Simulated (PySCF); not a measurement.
# CH12B9Si at 2 levels of theory: results, times and hardware

CH12B9Si has 23 atoms, and is taken here with a charge of −1 and with spin multiplicity 1. An NMR calculation at the PBE0/pcSseg-1 level (254 basis functions) needed 1.7 min in PySCF, on 1 thread of an Intel Xeon Platinum 8488C (Sapphire Rapids). Every run below took under five minutes.

Neighbour distances include: Si–C 1.87 Å, B–Si 1.94 to 2.09 Å, B–B 1.69 to 1.92 Å, C–H 1.10 Å. NMR calculations, computed with PySCF 2.14.0 (with in-house routines). Settings: pcSseg-1 (254 functions); density fitting. Each run used 1 thread of an Intel Xeon Platinum 8488C (Sapphire Rapids).
- PBE0 (also field gradients and fields on a grid): 1.7 min; mean C shielding 196.7 ppm, mean H shielding 30.02 ppm, HOMO–LUMO gap 6.35 eV
- ωB97X-D: 90 s; mean C shielding 197.1 ppm, mean H shielding 30.17 ppm, HOMO–LUMO gap 9.74 eV

No ratio is drawn from the two times, since the runs differ in settings.

Each time is the wall time of a single run on a host shared with other jobs, which makes it rough. The results hold for the settings shown, and need not be converged.
